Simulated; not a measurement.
# LaCu4 at 6 levels of theory: results, times and hardware

LaCu4 has 5 atoms, and is taken here as neutral and with spin multiplicity 2. A run at the RPA@PBE/def2-TZVP level (220 basis functions) finished in 23 s, on 4 threads of an Arm Neoverse V1, building on an earlier run.

Neighbour distances: La–Cu 2.77 to 2.78 Å, Cu–Cu 2.35 to 2.50 Å. Single points, computed with an electronic-structure code. Settings: def2-TZVP (220 functions); unrestricted; no search from other starts; core potential; started from an earlier run. Hardware for each run: 4 threads of an Arm Neoverse V1.

| Method | Energy (hartree) | Correlation energy (hartree) | Dipole (D) | Wall time | Notes |
| --- | --- | --- | --- | --- | --- |
| PBE-D4 | −6592.83831 | – | – | 14 s |  |
| r²SCAN-D4 | −6593.72825 | – | 6.32 | 45 s | also forces |
| PBE0-D4 | −6592.75471 | – | – | 28 s |  |
| PBE-QIDH | −6591.51584 | – | – | 2.5 min | 36 frozen orbitals |
| MP2 | −6588.85074 | −2.03793 | – | 37 s | 36 frozen orbitals |
| RPA@PBE | −6589.15177 | −2.58816 | – | 23 s | 36 frozen orbitals |

No ratio to PBE-D4 is drawn for the higher levels, because of different settings or a start from an earlier run. ⟨S²⟩ of the unrestricted determinant reaches 1.54, against 0.75 for a pure spin state.

The RPA@PBE run was launched with `dft run in.yaml --threads 4 --pin off --events-out ev --progress --plain --max-ram 4787MiB`.

Times are wall-clock times, each measured once on a host shared with other jobs, which makes it rough. The times of the program are those of a development build of December 2026. The results hold for the settings shown, and need not be converged.
